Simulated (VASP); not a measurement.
# How long does r²SCAN take for Mg2Zn3O?

The system is a crystal of composition Mg2Zn3O. A run at the r²SCAN level (12 atoms, 12×12×2 k mesh) took 39 min in VASP, with 1 MPI rank on an Intel Xeon.

Cell: 12 atoms, space group P6_3/mmc, edges of 3.008, 3.008 and 22.527 Å, angles of 90°, 90° and 120°, 14.71 Å³ per atom. Single points with forces and stress, run with VASP 6.6.1. Settings: a 12×12×2 k mesh; no spin polarisation.

| Method | Basis | Gap (eV) | Pressure (GPa) | Largest force (eV/Å) | Wall time | Hardware | Notes |
| --- | --- | --- | --- | --- | --- | --- | --- |
| PBE | PAW (Mg, O, Zn), 520 eV | none | 0.0 | 0.021 | 5.1 min | 1 MPI rank, Intel Xeon Platinum 8488C (Sapphire Rapids) | also fields on a grid |
| r²SCAN | PAW (Mg, O, Zn), 660 eV | none | −3.7 | 0.167 | 39 min | 1 MPI rank, Intel Xeon |  |

No ratio is drawn from the two times, since the runs differ in hardware and settings. The time of r²SCAN includes a first step with PBE, which took 10 min.

Each step of the r²SCAN run was launched with `mpirun -np 1 vasp_std > vasp.out`.

Each time is the wall time of a single run on a shared host, where other jobs can slow it. Results belong to these settings; their convergence is not shown here.
